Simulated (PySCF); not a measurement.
# What HCTH407 and B97-2 cost for C4H10O3S

C4H10O3S (SMILES CCC(C)S(=O)(=O)O) has 18 atoms, and is taken here as neutral and with spin multiplicity 1. An NMR calculation at the B97-2/pcSseg-1 level (193 basis functions) finished in 30 s in PySCF, on 1 thread of an Arm Neoverse V2. Every run below took under a minute.

Neighbour distances include: S–O 1.43 to 1.63 Å, C–S 1.82 Å, C–C 1.51 to 1.52 Å, O–H 0.96 Å. NMR calculation, run with PySCF 2.14.0 (with in-house routines). Settings: pcSseg-1 (193 functions); density fitting; continuum solvent, chloroform. B97-2 took 30 s on 1 thread of an Arm Neoverse V2. Result: mean C shielding 157.1 ppm, mean H shielding 29.68 ppm, HOMO–LUMO gap 9.73 eV.

Another geometry was used too. Neighbour distances include: S–O 1.43 to 1.63 Å, C–S 1.80 Å, C–C 1.52 to 1.53 Å, O–H 0.96 Å. NMR calculation, computed with PySCF 2.14.0 (with in-house routines). Settings: pcSseg-1 (193 functions); density fitting; continuum solvent, acetonitrile. HCTH407 took 17 s on 1 thread of an Arm Neoverse V2. Result: mean C shielding 154.0 ppm, mean H shielding 29.46 ppm, HOMO–LUMO gap 7.35 eV.

Times are wall-clock times, each measured once on a host shared with other jobs, which makes it rough. Results belong to these settings; their convergence is not shown here.
